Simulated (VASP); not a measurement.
# The cost of calculations on AlBiH2

The system is a slab of composition AlBiH2. A run at the HSE06-D3(BJ) level (4 atoms, 6×6×1 k mesh) finished in 16 min in VASP, with 1 MPI rank on an Intel Xeon (Emerald Rapids).

Cell: 4 atoms, edges of 4.571, 4.571 and 32.000 Å, angles of 90°, 90° and 120°. Single points with forces and stress, run with VASP 6.6.1. Settings: plane waves to 400 eV with PAW (Al, Bi_d, H); a 6×6×1 k mesh; no spin polarisation.

| Method | Gap (eV) | Largest force (eV/Å) | Wall time | Hardware |
| --- | --- | --- | --- | --- |
| PBE-D3(BJ) | 1.11 | 0.008 | 2.0 min | 1 MPI rank, Intel Xeon Platinum 8481C (Sapphire Rapids) |
| HSE06-D3(BJ) | 1.69 | 0.266 | 16 min | 1 MPI rank, Intel Xeon (Emerald Rapids) |

No ratio is drawn from the two times, since the runs differ in hardware and settings. From PBE-D3(BJ) to HSE06-D3(BJ) the gap goes from 1.11 to 1.69 eV. The time of HSE06-D3(BJ) includes a first step with PBE, which took 76 s.

Each step of the HSE06-D3(BJ) run was launched with `mpirun -np 1 vasp_std > vasp.out`.

Each time is the wall time of a single run on a shared host, where other jobs can slow it. Gaps lie between the cell's highest filled and lowest empty level on the k mesh. The results hold for the settings shown, and need not be converged.
